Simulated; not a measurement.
# Timings for C2H2K: r²SCAN, PBE0 and more

C2H2K (SMILES [CH][C][KH]) has 5 atoms, and is taken here as neutral and with spin multiplicity 2. A run at the PBE0/def2-TZVPD level (128 basis functions) needed 14 s, on 1 thread of an Arm Neoverse V2. Every run below took under a minute.

Neighbour distances: K–C 2.60 Å, C–C 1.20 Å, K–H 1.93 Å, C–H 1.06 Å. Single points, run with an electronic-structure code. Settings: unrestricted. Each one ran with 1 thread of an Arm Neoverse V1.

| Method | Basis | Energy (hartree) | Wall time | Notes |
| --- | --- | --- | --- | --- |
| r²SCAN-D4 | def2-SVP (62 functions) | −676.91075 | 4.2 s | no search from other starts |
| HF | STO-3G (25 functions) | −668.79176 | 0.24 s |  |

No ratio is drawn from the two times, since the runs differ in settings. ⟨S²⟩ of the unrestricted determinant reaches 0.92, against 0.75 for a pure spin state.

Another geometry was used too. Neighbour distances: K–C 2.77 Å, C–C 1.24 Å, K–H 2.47 Å, C–H 1.08 Å. Single point, computed with an electronic-structure code. Settings: def2-TZVPD (128 functions); unrestricted. PBE0 took 14 s on 1 thread of an Arm Neoverse V2. Result: energy −676.90986 hartree.

The PBE0/def2-TZVPD run was launched with `dft run input.yaml --threads 1 --pin off --max-ram 2610MiB --events-out events.jsonl --progress --plain --runs-dir runs`.

Each time is the wall time of a single run on a host shared with other jobs, which makes it rough. The times of the program are those of a development build of December 2026. Unless noted, its times include a search for a lower state from other starts. The results hold for the settings shown, and need not be converged.
